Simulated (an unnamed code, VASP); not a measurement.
# The cost of calculations on Sr8Zr8O25

The system is a supercell of composition Sr8Zr8O25. A run at the HSE06 level (41 atoms, 1×1×1 shifted k mesh) took 82 s in the unnamed code, on 7 threads of an Arm Neoverse V2.

Cell: 41 atoms, edges of 8.260 Å, angles of 90°, 13.75 Å³ per atom. Single points with forces, populations and analysis of states, computed with the unnamed code. Settings: a 1×1×1 shifted k mesh; no spin polarisation; symmetry off. Hardware for each run: 7 threads of an Arm Neoverse V2.

| Method | Basis | Gap (eV) | Largest force (eV/Å) | Wall time |
| --- | --- | --- | --- | --- |
| r²SCAN | PAW, 500 eV | 4.54 | 0.075 | 16 s |
| HSE06 | PAW, 420 eV | 5.65 | 0.653 | 82 s |

No ratio is drawn from the two times, since the runs differ in settings.

Starting cell: 41 atoms, edges of 8.260 Å, angles of 90°, 13.75 Å³ per atom. Its atoms' positions may differ from those above. Relaxation of the atoms, run with the unnamed code. Further output: populations and analysis of states. Settings: plane waves to 420 eV with PAW; a 1×1×1 shifted k mesh; no spin polarisation; symmetry off. HSE06 took 12 s on one NVIDIA GB200 GPU and 8 threads of an Arm Neoverse V2. Result: gap 5.73 eV.

The cell is the same as at the start just above. Single point with forces and stress, run with VASP 6.6.1. Settings: plane waves to 520 eV with PAW (O, Sr_sv, Zr_sv); a 1×1×1 shifted k mesh; no spin polarisation; symmetry off; PBEsol with 1 MPI rank on a virtual AMD Turin. Result: gap 3.91 eV, pressure −2.2 GPa, largest force 0.250 eV/Å.

A busy host probably lengthened the run of PBEsol.

The HSE06 (single point) run was launched with `dft run in.yaml --threads 7 --pin off --max-ram 13300MiB --runs-dir r --events-out ev --progress --plain`.

Each time is the wall time of a single run on a shared host, where other jobs can slow it. Other jobs may have used the GPU too. The times of the unnamed code are those of a development build of December 2026. Gaps lie between the cell's highest filled and lowest empty level on the k mesh. The 1×1×1 mesh is coarse, and a denser one would cost more. The results hold for the settings shown, and need not be converged.
